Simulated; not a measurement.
# C4H10B2O2: results and run times by method

C4H10B2O2 (SMILES CB1O[BH2-]CC(C)=[O+]1) has 18 atoms, and is taken here as neutral and with spin multiplicity 1. A run at the CCSD(T)/def2-SVP level (162 basis functions) took 70 s, on 4 threads of an Arm Neoverse V1.

Neighbour distances include: C–O 1.34 Å, B–O 1.33 to 1.44 Å, C–C 1.38 to 1.49 Å, B–C 1.56 to 1.91 Å. Single points, run with an electronic-structure code. Each one ran with 4 threads of an Arm Neoverse V1.

| Method | Basis | Energy (hartree) | Correlation energy (hartree) | Wall time | Notes |
| --- | --- | --- | --- | --- | --- |
| MP2 | def2-TZVPP (388 functions) | −357.99226 | −1.35211 | 14 s | 8 frozen orbitals |
| CCSD(T) | def2-SVP (162 functions) | −357.43653 | −1.20256 | 70 s | 8 frozen orbitals |

No ratio is drawn from the two times, since the runs differ in settings.

The CCSD(T)/def2-SVP run was launched with `dft run input.yaml --threads 4 --pin off --max-ram 7830MiB --events-out events.jsonl --progress --plain --runs-dir runs`.

Times are wall-clock times, each measured once on a host shared with other jobs, which makes it rough. The times of the program are those of a development build of December 2026. Unless noted, its times include a search for a lower state from other starts. Results belong to these settings; their convergence is not shown here.
